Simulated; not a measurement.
# The cost of calculations on Ti36O71F

The system is a supercell of composition Ti36O71F with a charge of +1 per cell. A run at the HSE06 level (108 atoms, 1×1×1 shifted k mesh) needed 66 s, on one NVIDIA GB300 GPU and 8 threads of an Arm Neoverse V2. Every run below took under five minutes.

Cell: 108 atoms, edges of 11.311, 11.311 and 9.548 Å, angles of 90°, 11.31 Å³ per atom. Single point with forces, populations and analysis of states, run with an electronic-structure code. Settings: plane waves to 420 eV with PAW; a 1×1×1 shifted k mesh; no spin polarisation; symmetry off. HSE06 took 66 s on one NVIDIA GB300 GPU and 8 threads of an Arm Neoverse V2. Result: gap 4.09 eV, largest force 0.267 eV/Å.

Starting cell: 108 atoms, edges of 11.311, 11.311 and 9.548 Å, angles of 90°, 11.31 Å³ per atom. Its atoms' positions may differ from those above. Relaxation of the atoms, computed with an electronic-structure code. Further output: populations. Settings: plane waves to 420 eV with PAW; a 1×1×1 shifted k mesh; no spin polarisation; symmetry off. PBEsol took 12 s on one NVIDIA GB300 GPU and 8 threads of an Arm Neoverse V2. Result: gap 2.55 eV.

The HSE06 run was launched with `dft run in.yaml --threads 8 --pin off --max-ram 118750MiB --runs-dir r --events-out ev --progress --plain --backend cuda --devices 0,`.

Times are wall-clock times, each measured once on a shared host, where other jobs can slow it. Other jobs may have used the GPU too. The program was a development build of December 2026, and later builds may differ in speed. Gaps lie between the cell's highest filled and lowest empty level on the k mesh. The results hold for the settings shown, and need not be converged.
